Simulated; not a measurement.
# The cost of calculations on NaBeH

NaBeH has 3 atoms, and is taken here with a charge of +1 and with spin multiplicity 2. A run at the CCSD(T)/def2-QZVPP level (124 basis functions) finished in 1.4 s, on 4 threads of an Arm Neoverse V2. Every run below took under ten seconds.

Neighbour distances: Na–Be 2.68 Å, Be–H 1.37 Å. Single points, computed with an electronic-structure code. Settings: def2-QZVPP (124 functions); unrestricted.

| Method | Energy (hartree) | Correlation energy (hartree) | Wall time | Hardware | Notes |
| --- | --- | --- | --- | --- | --- |
| BLYP | −177.35193 | – | 2.4 s | 1 thread, Arm Neoverse V2 |  |
| PBE | −177.20245 | – | 2.4 s | 1 thread, Arm Neoverse V2 |  |
| B97M-V | −177.33401 | – | 8.0 s | 1 thread, Arm Neoverse V2 |  |
| r²SCAN | −177.31825 | – | 3.3 s | 1 thread, Arm Neoverse V2 |  |
| HF | −176.83765 | – | 0.66 s | 1 thread, Arm Neoverse V2 |  |
| B3LYP | −177.37973 | – | 2.5 s | 1 thread, Arm Neoverse V2 |  |
| PBE0 | −177.22664 | – | 2.4 s | 1 thread, Arm Neoverse V2 |  |
| ωB97M-V | −177.31996 | – | 8.5 s | 1 thread, Arm Neoverse V2 |  |
| B2PLYP | −177.22099 | – | 3.0 s | 1 thread, Arm Neoverse V2 | 6 frozen orbitals |
| CCSD(T) | −176.88191 | −0.04425 | 1.4 s | 4 threads, Arm Neoverse V2 | 6 frozen orbitals |

No ratio to PBE is drawn for the higher levels, because of different hardware or searches for a lower state.

The CCSD(T) run was launched with `dft run in.yaml --threads 4 --pin off --events-out ev --progress --plain --max-ram 9574MiB`.

Each time is the wall time of a single run on a host shared with other jobs, which makes it rough. The program was a development build of December 2026, and later builds may differ in speed. Unless noted, its times include a search for a lower state from other starts. Results belong to these settings; their convergence is not shown here.
